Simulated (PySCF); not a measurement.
# Timings for C4H7Ga: PBE, B3LYP and more

C4H7Ga (SMILES CC#C[CH2][GaH2]) has 12 atoms, and is taken here as neutral and with spin multiplicity 1. An NMR calculation at the B3LYP/pcSseg-1 level (144 basis functions) finished in 12 s in PySCF, on 1 thread of an Arm Neoverse V2. Every run below took under a minute.

Neighbour distances: Ga–C 1.99 Å, C–C 1.21 to 1.45 Å, Ga–H 1.57 to 1.58 Å, C–H 1.10 to 1.11 Å. NMR calculations, run with PySCF 2.14.0 (with in-house routines). Settings: pcSseg-1 (144 functions); density fitting. Hardware for each run: 1 thread of an Arm Neoverse V2.

| Method | Mean C shielding (ppm) | Mean H shielding (ppm) | HOMO–LUMO gap (eV) | Wall time |
| --- | --- | --- | --- | --- |
| BP86 | 134.9 | 27.94 | 3.09 | 17 s |
| PBE | 135.3 | 27.90 | 3.05 | 17 s |
| B3LYP | 135.1 | 28.25 | 4.48 | 12 s |
| LC-ωPBE | 143.5 | 28.49 | 9.76 | 20 s |
| PBE0 | 140.1 | 28.19 | 4.99 | 12 s |

At the same numerical settings on the same kind of machine, B3LYP took about 0.69 times as long as PBE. A ratio under one can come from fewer iterations or a quieter host. No ratio to PBE is drawn for LC-ωPBE or PBE0, because of possibly different loads on the hosts.

Times are wall-clock times, each measured once on a shared host, where other jobs can slow it. Results belong to these settings; their convergence is not shown here.
